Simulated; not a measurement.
How long does r²SCAN take for GaBSiH3Cl?

GaBSiH3Cl has 7 atoms, and is taken here as neutral and with spin multiplicity 1. A run at the r²SCAN-D4/def2-SVP level (97 basis functions) finished in 2.7 s, on 1 thread of an Intel Xeon Platinum 8259CL (Cascade Lake). Every run below took under ten seconds.

Neighbour distances include: Ga–Cl 2.42 Å, B–Cl 1.84 Å, B–Si 1.86 Å, Si–H 1.47 to 1.51 Å. Single points, computed with an electronic-structure code. Each one ran with 1 thread of an Intel Xeon Platinum 8259CL (Cascade Lake).

Method     Basis                    Energy (hartree)  HOMO–LUMO gap (eV)  Wall time  Notes
r²SCAN-D4  def2-SVP (97 functions)  −2700.61527       2.63                2.7 s      no search from other starts
HF         STO-3G (44 functions)    −2667.09068       –                   1.9 s

No ratio is drawn from the two times, since the runs differ in settings.

The r²SCAN-D4/def2-SVP run was launched with:
    dft run input.yaml --threads 1 --pin off --max-ram 2610MiB --events-out events.jsonl --progress --plain --runs-dir runs

Times are wall-clock times, each measured once on a shared host, where other jobs can slow it. The program was a development build of December 2026, and later builds may differ in speed. Unless noted, its times include a search for a lower state from other starts. The results hold for the settings shown, and need not be converged.
